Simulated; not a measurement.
NaHf7O15: results and run times by method

The system is a supercell of composition NaHf7O15 with a charge of −1 per cell. A run at the HSE06 level (23 atoms, 1×1×1 shifted k mesh) finished in 11 s, on 8 threads of an Intel Xeon 6975P-C (Granite Rapids), building on an earlier run. Every run below took under a minute.

Cell: 23 atoms, edges of 7.471, 6.784 and 7.336 Å, angles of 63.8°, 65.7° and 61.7°, 12.35 Å³ per atom. Single points with forces, run with an electronic-structure code. Settings: a 1×1×1 shifted k mesh; no spin polarisation. Hardware for each run: 8 threads of an Intel Xeon 6975P-C (Granite Rapids).

Method  Basis                         Gap (eV)  Largest force (eV/Å)  Wall time  Notes
PBE     PAW (an earlier set), 550 eV  3.62      0.032                 2.0 s
r²SCAN  PAW (an earlier set), 500 eV  3.99      0.226                 2.3 s
HSE06   PAW (an earlier set), 420 eV  5.12      0.328                 11 s       started from an earlier run; also populations and analysis of states

No ratio to PBE is drawn for r²SCAN or HSE06, since the runs differ in settings.

The HSE06 run was launched with:
    dft run input.yaml --threads 8 --pin off --max-ram 18841MiB --backend cpu --events-out ev --progress --plain --runs-dir out

Each time is the wall time of a single run on a shared host, where other jobs can slow it. The program was a development build of December 2026, and later builds may differ in speed. Gaps lie between the cell's highest filled and lowest empty level on the k mesh. The 1×1×1 mesh is coarse, and a denser one would cost more. Results belong to these settings; their convergence is not shown here.
